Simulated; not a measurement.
# What HF and r²SCAN cost for C3H5FMg

C3H5FMg has 10 atoms, and is taken here as neutral and with spin multiplicity 1. A run at the r²SCAN-D4/def2-SVP level (99 basis functions) took 2.0 s, on 2 threads of an Arm Neoverse V1. Every run below took under ten seconds.

Neighbour distances include: Mg–F 1.72 Å, Mg–C 2.44 to 2.50 Å, C–C 1.20 to 1.44 Å, Mg–H 1.54 Å. Single points, run with an electronic-structure code. Each run used 2 threads of an Arm Neoverse V1.
- r²SCAN-D4 (def2-SVP, 99 functions; no search from other starts): 2.0 s; energy −416.83912 hartree
- HF (STO-3G, 34 functions): 0.14 s; energy −410.17592 hartree

No cost ratio is given, since the runs differ in settings.

The r²SCAN-D4/def2-SVP run was launched with `dft run input.yaml --threads 2 --pin off --max-ram 4350MiB --events-out events.jsonl --progress --plain --runs-dir runs`.

Each time is the wall time of a single run on a host shared with other jobs, which makes it rough. The program was a development build of December 2026, and later builds may differ in speed. Unless noted, its times include a search for a lower state from other starts. Results belong to these settings; their convergence is not shown here.
